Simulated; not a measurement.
# C6H7B at 4 levels of theory: results, times and hardware

C6H7B has 14 atoms, and is taken here with a charge of +1 and with spin multiplicity 2. A run at the CCSD(T)/def2-SVP level (133 basis functions) finished in 75 s, on 4 threads of an Arm Neoverse V1, building on an earlier run. Every run below took under five minutes.

Neighbour distances: C–C 1.41 to 1.49 Å, B–C 1.92 to 1.94 Å, C–H 1.09 to 1.10 Å. Single points, run with an electronic-structure code. Settings: unrestricted; no search from other starts. Hardware for each run: 4 threads of an Arm Neoverse V1.
- PBE-D4 (def2-TZVP, 259 functions; started from an earlier run): 6.0 s; energy −257.07458 hartree
- PBE0-D4 (def2-TZVP, 259 functions): 9.0 s; energy −257.11012 hartree
- PBE-QIDH (def2-TZVP, 259 functions; 7 frozen orbitals; started from an earlier run): 12 s; energy −257.05162 hartree
- CCSD(T) (def2-SVP, 133 functions; 7 frozen orbitals; started from an earlier run): 75 s; energy −256.37296 hartree, correlation energy −0.93165 hartree

No ratio to PBE-D4/def2-TZVP is drawn for PBE0-D4/def2-TZVP, PBE-QIDH/def2-TZVP or CCSD(T)/def2-SVP, because of different settings or a start from an earlier run.

The CCSD(T)/def2-SVP run was launched with `dft run in.yaml --threads 4 --pin off --events-out ev --progress --plain --max-ram 4787MiB`.

Times are wall-clock times, each measured once on a host shared with other jobs, which makes it rough. The program was a development build of December 2026, and later builds may differ in speed. Results belong to these settings; their convergence is not shown here.
